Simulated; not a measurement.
# How long does PBE0 take for SnGeNH2F?

SnGeNH2F has 6 atoms, and is taken here as neutral and with spin multiplicity 3, which need not be its ground state. A run at the PBE0/def2-TZVPD level (205 basis functions) needed 42 s, on 1 thread of an Intel Xeon Platinum 8259CL (Cascade Lake).

Neighbour distances include: Sn–Ge 3.04 Å, Sn–F 1.97 Å, Sn–N 2.15 Å, Ge–N 1.78 Å. Single point, computed with an electronic-structure code. Settings: def2-TZVPD (205 functions); unrestricted; core potential. PBE0 took 42 s on 1 thread of an Intel Xeon Platinum 8259CL (Cascade Lake). Result: energy −2446.70978 hartree.

Another geometry was used too. Neighbour distances include: Sn–Ge 3.03 Å, Sn–F 1.97 Å, Sn–N 2.16 Å, Ge–N 1.79 Å. Single point, computed with an electronic-structure code. Settings: def2-SVP (96 functions); unrestricted; no search from other starts; core potential. r²SCAN-D4 took 6.6 s on 1 thread of an Intel Xeon Platinum 8259CL (Cascade Lake). Result: energy −2446.66115 hartree.

The PBE0/def2-TZVPD run was launched with `dft run input.yaml --threads 1 --pin off --max-ram 2610MiB --events-out events.jsonl --progress --plain --runs-dir runs`.

Each time is the wall time of a single run on a host shared with other jobs, which makes it rough. The program was a development build of December 2026, and later builds may differ in speed. Unless noted, its times include a search for a lower state from other starts. Results belong to these settings; their convergence is not shown here.
